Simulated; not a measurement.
# Timings for C4H8BFS: HF and r²SCAN

C4H8BFS (SMILES BSC1CCC1F) has 15 atoms, and is taken here as neutral and with spin multiplicity 1. A run at the r²SCAN-D4/def2-SVP level (142 basis functions) took 2.0 s, on 4 threads of an Arm Neoverse V1. Every run below took under ten seconds.

Neighbour distances include: C–S 1.84 Å, B–S 1.74 Å, C–F 1.37 Å, C–C 1.53 to 1.54 Å. Single points, run with an electronic-structure code. Each run used 4 threads of an Arm Neoverse V1.

| Method | Basis | Energy (hartree) | Wall time | Notes |
| --- | --- | --- | --- | --- |
| r²SCAN-D4 | def2-SVP (142 functions) | −679.58486 | 2.0 s | no search from other starts |
| HF | STO-3G (47 functions) | −669.88772 | 0.20 s |  |

No ratio is drawn from the two times, since the runs differ in settings.

The r²SCAN-D4/def2-SVP run was launched with `dft run input.yaml --threads 4 --pin off --max-ram 7830MiB --events-out events.jsonl --progress --plain --runs-dir runs`.

Times are wall-clock times, each measured once on a shared host, where other jobs can slow it. The program was a development build of December 2026, and later builds may differ in speed. Unless noted, its times include a search for a lower state from other starts. The results hold for the settings shown, and need not be converged.
